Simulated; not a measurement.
What r²SCAN and CCSD(T) cost for C2H3BeP

C2H3BeP has 7 atoms, and is taken here as neutral and with spin multiplicity 1. A run at the CCSD(T)/def2-TZVPP level (165 basis functions) took 44 s, on 2 threads of an Intel Xeon at 2.5 GHz (Skylake/Cascade Lake). Every run below took under a minute.

Neighbour distances include: C–P 1.61 Å, Be–P 2.20 Å, C–C 1.37 Å, Be–C 1.76 to 1.96 Å. Single points, computed with an electronic-structure code. Hardware for each run: 2 threads of an Intel Xeon at 2.5 GHz (Skylake/Cascade Lake).

Method   Basis                       Energy (hartree)  Correlation energy (hartree)  HOMO–LUMO gap (eV)  Dipole (D)  Wall time  Notes
PBE0     def2-TZVPD (166 functions)  −433.85191        –                             5.10                1.63        7.2 s      also forces
CCSD(T)  def2-TZVPP (165 functions)  −433.44163        −0.60540                      –                   –           44 s       7 frozen orbitals

No ratio is drawn from the two times, since the runs differ in settings.

Another geometry was used too. Neighbour distances include: C–P 1.59 Å, Be–P 2.38 Å, C–C 1.38 Å, Be–C 1.81 to 1.86 Å. Single point, computed with an electronic-structure code. Settings: def2-SVP (70 functions); no search from other starts. r²SCAN-D4 took 3.9 s on 2 threads of an Intel Xeon at 2.5 GHz (Skylake/Cascade Lake). Result: energy −433.79626 hartree.

The CCSD(T)/def2-TZVPP run was launched with:
    dft run input.yaml --threads 2 --pin off --max-ram 4350MiB --events-out events.jsonl --progress --plain --runs-dir runs

Times are wall-clock times, each measured once on a host shared with other jobs, which makes it rough. The program was a development build of December 2026, and later builds may differ in speed. Unless noted, its times include a search for a lower state from other starts. Results belong to these settings; their convergence is not shown here.
